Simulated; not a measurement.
# The cost of calculations on C3HSi

C3HSi (SMILES C#CC#[Si]) has 5 atoms, and is taken here as neutral and with spin multiplicity 2. A run at the CCSD(T)/def2-TZVPP level (149 basis functions) finished in 98 s, on 2 threads of an Arm Neoverse V1.

Neighbour distances at the start: Si–C 1.72 Å, C–C 1.26 to 1.34 Å, C–H 1.08 Å. Geometry optimisations, run with an electronic-structure code. Settings: unrestricted.

| Method | Basis | Energy (hartree) | Dipole (D) | Wall time | Hardware | Notes |
| --- | --- | --- | --- | --- | --- | --- |
| PBE-D4 | def2-SVP (65 functions) | −403.76743 | 1.06 | 7.6 s | 2 threads, Arm Neoverse V1 |  |
| r²SCAN-D4 | def2-TZVPP (149 functions) | −404.18506 | 0.85 | 83 s | 4 threads, Intel Xeon at 2.5 GHz (Skylake/Cascade Lake) |  |
| HF | 6-31G* (66 functions) | −402.94703 | 1.50 | 8.2 s | 2 threads, Arm Neoverse V1 |  |
| B3LYP-D4 | def2-TZVPP (149 functions) | −404.31094 | 0.52 | 38 s | 4 threads, Intel Xeon at 2.5 GHz (Skylake/Cascade Lake) |  |
| PBE0-D4 | def2-TZVPP (149 functions) | −404.01334 | 0.60 | 17 s | 4 threads, Arm Neoverse V1 |  |
| B2PLYP | def2-TZVPP (149 functions) | −404.05996 | – | 57 s | 4 threads, Arm Neoverse V1 | 8 frozen orbitals |

No ratio to PBE-D4/def2-SVP is drawn for the higher levels, since the runs differ in hardware and settings. ⟨S²⟩ of the unrestricted determinant reaches 1.73, against 0.75 for a pure spin state.

Another geometry was used too. Neighbour distances: Si–C 1.69 Å, C–C 1.23 to 1.33 Å, C–H 1.06 Å. Single points, computed with an electronic-structure code. Settings: def2-TZVPP (149 functions); unrestricted. Each run used 2 threads of an Arm Neoverse V1.

| Method | Energy (hartree) | Correlation energy (hartree) | Wall time | Notes |
| --- | --- | --- | --- | --- |
| PBE-D4 | −403.99258 | – | 19 s |  |
| CCSD(T) | −403.56499 | −0.55609 | 98 s | 8 frozen orbitals |

No ratio is drawn from the two times, since the runs differ in settings. ⟨S²⟩ of the unrestricted determinant reaches 1.55, against 0.75 for a pure spin state. The T1 diagnostic reaches 0.074, so coupled cluster is less dependable here than usual.

Neighbour distances at the start: Si–C 1.69 Å, C–C 1.23 to 1.33 Å, C–H 1.06 Å. Geometry optimisation, computed with an electronic-structure code. Settings: def2-TZVPP (149 functions); unrestricted. MP2 (8 frozen orbitals) took 88 s on 2 threads of an Arm Neoverse V1. Result: energy −403.47824 hartree, correlation energy −0.48239 hartree.

⟨S²⟩ of the unrestricted determinant reaches 1.14, against 0.75 for a pure spin state.

The CCSD(T)/def2-TZVPP run was launched with `dft run in.yaml --threads 2 --pin off --events-out ev --progress --plain --max-ram 4352MiB`.

Each time is the wall time of a single run on a shared host, where other jobs can slow it. The program was a development build of December 2026, and later builds may differ in speed. Unless noted, its times include a search for a lower state from other starts. Results belong to these settings; their convergence is not shown here.
